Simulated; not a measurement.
# C4H5N3O: results and run times by method

C4H5N3O (SMILES CC(=O)c1nc[nH]n1) has 13 atoms, and is taken here as neutral and with spin multiplicity 1. A run at the CCSD(T)/def2-SVP level (137 basis functions) needed 31 s, on 4 threads of an Arm Neoverse V1. Every run below took under a minute.

Neighbour distances include: C–O 1.21 Å, N–N 1.33 Å, C–N 1.32 to 1.37 Å, C–C 1.49 to 1.51 Å. Single points, run with an electronic-structure code. Each one ran with 4 threads of an Arm Neoverse V1.

| Method | Basis | Energy (hartree) | Correlation energy (hartree) | Wall time | Notes |
| --- | --- | --- | --- | --- | --- |
| MP2 | def2-TZVPP (318 functions) | −394.18716 | −1.46504 | 8.7 s | 8 frozen orbitals |
| CCSD(T) | def2-SVP (137 functions) | −393.54391 | −1.27384 | 31 s | 8 frozen orbitals |

No cost ratio is given, since the runs differ in settings.

Another geometry was used too. Neighbour distances include: C–O 1.21 Å, N–N 1.33 Å, C–N 1.30 to 1.36 Å, C–C 1.48 to 1.50 Å. Single point, run with an electronic-structure code. Settings: def2-SVP (137 functions); no search from other starts. r²SCAN-D4 took 1.7 s on 4 threads of an Arm Neoverse V1. Result: energy −394.39397 hartree.

The CCSD(T)/def2-SVP run was launched with `dft run input.yaml --threads 4 --pin off --max-ram 7830MiB --events-out events.jsonl --progress --plain --runs-dir runs`.

Each time is the wall time of a single run on a shared host, where other jobs can slow it. The program was a development build of December 2026, and later builds may differ in speed. Unless noted, its times include a search for a lower state from other starts. Results belong to these settings; their convergence is not shown here.
